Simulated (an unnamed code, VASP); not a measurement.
# Timings for WZnO4: PBEsol and r²SCAN

The system is a crystal of composition WZnO4. A relaxation of cell and atoms at the r²SCAN+rVV10 level (6 atoms, 6×6×8 k mesh) took 74 min in VASP, with 1 MPI rank on an Intel Xeon.

Starting cell: 6 atoms, space group Cmmm, edges of 4.757, 4.757 and 2.975 Å, angles of 90°, 90° and 94.5°, 11.19 Å³ per atom. Relaxation of cell and atoms, computed with VASP 6.6.1. Settings: plane waves to 660 eV with PAW (O, W_sv, Zn); a 6×6×8 k mesh; no spin polarisation. r²SCAN+rVV10 took 74 min with 1 MPI rank on an Intel Xeon. Result: relaxed volume 11.10 Å³/atom, gap 1.26 eV.

The time of r²SCAN+rVV10 includes a first relaxation with PBE, which took 13 min.

Starting cell: 6 atoms, space group Cmmm, edges of 4.622, 4.622 and 3.097 Å, angles of 90°, 90° and 91.4°, 11.02 Å³ per atom. Relaxation of cell and atoms, computed with the unnamed code. Further output: fields on a grid. Settings: plane waves to 420 eV with PAW; a 4×4×6 k mesh; no spin polarisation; PBEsol. Result: relaxed volume 11.19 Å³/atom, gap 0.96 eV.

Each step of the r²SCAN+rVV10 run was launched with `mpirun -np 1 vasp_std > vasp.out`.

Each time is the wall time of a single run on a shared host, where other jobs can slow it. The unnamed code was a development build of December 2026. Gaps are read on the k mesh, which can miss the band edges. Results belong to these settings; their convergence is not shown here.
